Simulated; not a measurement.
# The cost of calculations on Ti2O3

The system is a crystal of composition Ti2O3. A run at the r²SCAN level (5 atoms, 10×10×6 k mesh) finished in 27 s, on 1 thread of an Arm Neoverse V1. Every run below took under five minutes.

Cell: 5 atoms, space group P-4m2, edges of 2.894, 2.894 and 5.566 Å, angles of 90°, 9.33 Å³ per atom. Single points with forces and stress, run with an electronic-structure code. Settings: a 10×10×6 k mesh; no spin polarisation. Each one ran with 1 thread of an Arm Neoverse V1.
- PBE (plane waves to 420 eV with PAW; also bands on a path, DOS, Bader charges, populations and fields on a grid): 69 s; no gap, pressure 0.0 GPa, largest force 0.001 eV/Å
- r²SCAN (plane waves to 500 eV with PAW): 27 s; no gap, pressure −5.1 GPa, largest force 0.049 eV/Å

No cost ratio is given, since the runs differ in settings.

The r²SCAN run was launched with `dft run input.yaml --threads 1 --pin off --max-ram 2560MiB --backend cpu --events-out ev --progress --plain --runs-dir out`.

Each time is the wall time of a single run on a host shared with other jobs, which makes it rough. The program was a development build of December 2026, and later builds may differ in speed. Results belong to these settings; their convergence is not shown here.
